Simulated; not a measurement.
C4H6N2O2Si: results and run times by method

C4H6N2O2Si (SMILES N#CCO[SiH]1N=CCO1) has 15 atoms, and is taken here as neutral and with spin multiplicity 1. A run at the CCSD(T)/def2-SVP level (160 basis functions) took 50 s, on 4 threads of an Arm Neoverse V2.

Neighbour distances include: Si–O 1.66 to 1.68 Å, Si–N 1.76 Å, C–O 1.39 to 1.40 Å, C–N 1.16 to 1.27 Å. Single points, run with an electronic-structure code. Each run used 4 threads of an Arm Neoverse V2.

Method   Basis                       Energy (hartree)  Correlation energy (hartree)  Wall time  Notes
MP2      def2-TZVPP (374 functions)  −704.36425        −1.58748                      10 s       13 frozen orbitals
CCSD(T)  def2-SVP (160 functions)    −703.54889        −1.37731                      50 s       13 frozen orbitals

No cost ratio is given, since the runs differ in settings.

Another geometry was used too. Neighbour distances include: Si–O 1.61 to 1.63 Å, Si–N 1.76 Å, C–O 1.39 to 1.40 Å, C–N 1.14 to 1.26 Å. Single point, run with an electronic-structure code. Settings: def2-SVP (160 functions); no search from other starts. r²SCAN-D4 took 2.1 s on 4 threads of an Arm Neoverse V2. Result: energy −704.85671 hartree.

The CCSD(T)/def2-SVP run was launched with:
    dft run input.yaml --threads 4 --pin off --max-ram 7830MiB --events-out events.jsonl --progress --plain --runs-dir runs

Times are wall-clock times, each measured once on a shared host, where other jobs can slow it. The program was a development build of December 2026, and later builds may differ in speed. Unless noted, its times include a search for a lower state from other starts. The results hold for the settings shown, and need not be converged.
